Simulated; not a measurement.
# What PBE and CCSD(T) cost for C4H9B

C4H9B (SMILES BC=CCC) has 14 atoms, and is taken here as neutral and with spin multiplicity 1. A run at the CCSD(T)/def2-TZVPP level (281 basis functions) took 51 s, on 4 threads of an AMD EPYC 9R45 (Zen 5). Every run below took under a minute.

Neighbour distances: C–C 1.34 to 1.53 Å, B–C 1.53 Å, C–H 1.09 to 1.10 Å, B–H 1.20 Å. Single points, computed with an electronic-structure code. Each one ran with 4 threads of an AMD EPYC 9R45 (Zen 5).

| Method | Basis | Energy (hartree) | Correlation energy (hartree) | HOMO–LUMO gap (eV) | Dipole (D) | Wall time | Notes |
| --- | --- | --- | --- | --- | --- | --- | --- |
| PBE-D4 | def2-TZVPP (281 functions) | −182.45514 | – | 4.19 | 2.41 | 1.1 s | also forces |
| r²SCAN-D4 | def2-TZVPP (281 functions) | −182.60070 | – | 4.62 | 2.36 | 1.6 s | also forces |
| PBE0-D4 | def2-TZVPP (281 functions) | −182.49028 | – | 6.17 | – | 1.1 s |  |
| ωB97M-V | def2-TZVPP (281 functions) | −182.61245 | – | 10.34 | 2.15 | 3.5 s | also forces |
| ωB97X-V | def2-TZVPP (281 functions) | −182.66910 | – | 10.60 | – | 2.5 s |  |
| B2PLYP | def2-TZVPP (281 functions) | −182.54130 | – | – | – | 2.0 s | 5 frozen orbitals |
| MP2 | def2-QZVPP (555 functions) | −182.26497 | −0.82215 | – | – | 9.5 s | 5 frozen orbitals |
| CCSD(T) | def2-TZVPP (281 functions) | −182.29648 | −0.86218 | – | – | 51 s | 5 frozen orbitals |

At the same numerical settings on the same kind of machine, r²SCAN-D4/def2-TZVPP took about 1.5 times as long as PBE-D4/def2-TZVPP, and ωB97M-V/def2-TZVPP about 3.3 times. No ratio to PBE-D4/def2-TZVPP is drawn for the other higher levels, since the runs differ in settings.

The CCSD(T)/def2-TZVPP run was launched with `dft run in.yaml --threads 4 --pin off --events-out ev --progress --plain --max-ram 10444MiB`.

Times are wall-clock times, each measured once on a shared host, where other jobs can slow it. The times of the program are those of a development build of December 2026. Unless noted, its times include a search for a lower state from other starts. The results hold for the settings shown, and need not be converged.
